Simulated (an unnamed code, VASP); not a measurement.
# What LDA and r²SCAN cost for Au6

The system is a slab of composition Au6. A run at the r²SCAN level (6 atoms, 12×12×1 k mesh) took 19 min in VASP, with 1 MPI rank on an AMD EPYC (Zen 5).

Cell: 6 atoms, edges of 2.916, 2.916 and 25.310 Å, angles of 90°. Single points with forces and stress, run with VASP 6.6.1. Settings: plane waves to 520 eV with PAW (Au); a 12×12×1 k mesh; no spin polarisation. Each one ran with 1 MPI rank on an AMD EPYC (Zen 5).
- LDA: 3.1 min; no gap, largest force 0.591 eV/Å
- r²SCAN: 19 min; no gap, largest force 0.094 eV/Å

No ratio is drawn from the two times, since the runs differ in settings. The time of r²SCAN includes a first step with PBE, which took 2.5 min.

Another structure of this composition, at the start: 6 atoms, edges of 2.916, 2.916 and 26.905 Å, angles of 90°, 90° and 120°. Relaxation of the atoms, computed with the unnamed code. Settings: plane waves to 500 eV with PAW; a 12×12×1 k mesh; no spin polarisation; r²SCAN. Result: no gap.

Each step of the r²SCAN (VASP) run was launched with `mpirun -np 1 vasp_std > vasp.out`.

Times are wall-clock times, each measured once on a host shared with other jobs, which makes it rough. The results hold for the settings shown, and need not be converged.
